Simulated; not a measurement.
# C6H2N2S at 3 levels of theory: results, times and hardware

C6H2N2S (SMILES N#Cc1csc(C#N)c1) has 11 atoms, and is taken here as neutral and with spin multiplicity 1. A run at the CCSD(T)/def2-SVP level (140 basis functions) took 26 s, on 4 threads of an Arm Neoverse V1. Every run below took under a minute.

Neighbour distances: C–S 1.71 to 1.75 Å, C–N 1.16 Å, C–C 1.38 to 1.43 Å, C–H 1.09 Å. Single points, run with an electronic-structure code. Each one ran with 4 threads of an Arm Neoverse V1.

| Method | Basis | Energy (hartree) | Correlation energy (hartree) | Wall time | Notes |
| --- | --- | --- | --- | --- | --- |
| MP2 | def2-TZVPP (318 functions) | −736.35843 | −1.46145 | 8.7 s | 13 frozen orbitals |
| CCSD(T) | def2-SVP (140 functions) | −735.65600 | −1.28345 | 26 s | 13 frozen orbitals |

No ratio is drawn from the two times, since the runs differ in settings.

Another geometry was used too. Neighbour distances: C–S 1.71 to 1.74 Å, C–N 1.15 Å, C–C 1.37 to 1.42 Å, C–H 1.07 to 1.08 Å. Single point, run with an electronic-structure code. Settings: def2-SVP (140 functions); no search from other starts. r²SCAN-D4 took 2.0 s on 4 threads of an Arm Neoverse V1. Result: energy −736.89299 hartree.

The CCSD(T)/def2-SVP run was launched with `dft run input.yaml --threads 4 --pin off --max-ram 7830MiB --events-out events.jsonl --progress --plain --runs-dir runs`.

Times are wall-clock times, each measured once on a host shared with other jobs, which makes it rough. The times of the program are those of a development build of December 2026. Unless noted, its times include a search for a lower state from other starts. The results hold for the settings shown, and need not be converged.
